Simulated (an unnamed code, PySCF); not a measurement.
# How long does CCSD(T) take for BSiNH6O2?

BSiNH6O2 (SMILES N[SiH2]B(O)O) has 11 atoms, and is taken here as neutral and with spin multiplicity 1. A run at the CCSD(T)/def2-TZVPP level (250 basis functions) finished in 2.1 min in the unnamed code, on 4 threads of an Arm Neoverse V2.

Neighbour distances include: Si–N 1.74 Å, B–Si 2.04 Å, B–O 1.36 Å, Si–H 1.49 to 1.50 Å. Single points, computed with the unnamed code. Hardware for each run: 4 threads of an Arm Neoverse V2.

| Method | Basis | Energy (hartree) | Correlation energy (hartree) | HOMO–LUMO gap (eV) | Dipole (D) | Wall time | Notes |
| --- | --- | --- | --- | --- | --- | --- | --- |
| LDA | def2-TZVPP (250 functions) | −520.40346 | – | 4.77 | – | 1.0 s |  |
| revPBE-D4 | def2-TZVPP (250 functions) | −523.27533 | – | 4.90 | – | 1.6 s |  |
| B97M-V | def2-TZVPP (250 functions) | −523.27288 | – | 5.38 | – | 6.5 s |  |
| r²SCAN-D4 | def2-TZVPP (250 functions) | −523.24591 | – | 5.42 | 2.82 | 3.6 s | also forces |
| CAM-B3LYP-D4 | def2-TZVPP (250 functions) | −523.31947 | – | 9.46 | – | 2.7 s |  |
| HSE06-D4 | def2-TZVPP (250 functions) | −522.99650 | – | 6.28 | – | 2.5 s |  |
| PBE0-D4 | def2-TZVPP (250 functions) | −523.01499 | – | 7.06 | – | 2.3 s |  |
| B2PLYP | def2-TZVPP (250 functions) | −523.10642 | – | – | – | 4.0 s | 9 frozen orbitals |
| MP2 | def2-QZVPP (478 functions) | −522.53900 | −0.98873 | – | – | 17 s | 9 frozen orbitals |
| RPA@PBE | def2-TZVPP (250 functions) | −522.94798 | −1.47907 | – | – | 4.9 s | 9 frozen orbitals |
| CCSD(T) | def2-TZVPP (250 functions) | −522.51690 | −0.98700 | – | – | 2.1 min | 9 frozen orbitals |

With matching settings and hardware, B2PLYP/def2-TZVPP took about 4.0 times as long as LDA/def2-TZVPP, RPA@PBE/def2-TZVPP about 4.9 times and CCSD(T)/def2-TZVPP about 120 times. No ratio to LDA/def2-TZVPP is drawn for r²SCAN-D4/def2-TZVPP or MP2/def2-QZVPP, since the runs differ in settings.

Another geometry was used too. Neighbour distances include: Si–N 1.78 Å, B–Si 2.03 Å, B–O 1.36 Å, Si–H 1.50 Å. NMR calculations, computed with PySCF 2.14.0 (with in-house routines). Settings: pcSseg-2 (271 functions); density fitting. Hardware for each run: 1 thread of an Arm Neoverse V1.

| Method | Mean H shielding (ppm) | HOMO–LUMO gap (eV) |
| --- | --- | --- |
| PBE | 27.53 | 5.12 |
| B3LYP | 27.84 | 6.86 |

The CCSD(T)/def2-TZVPP run was launched with `dft run in.yaml --threads 4 --pin off --events-out ev --progress --plain --max-ram 10444MiB`.

Each time is the wall time of a single run on a host shared with other jobs, which makes it rough. The unnamed code was a development build of December 2026, and later builds may differ in speed. Unless noted, its times include a search for a lower state from other starts. Results belong to these settings; their convergence is not shown here.
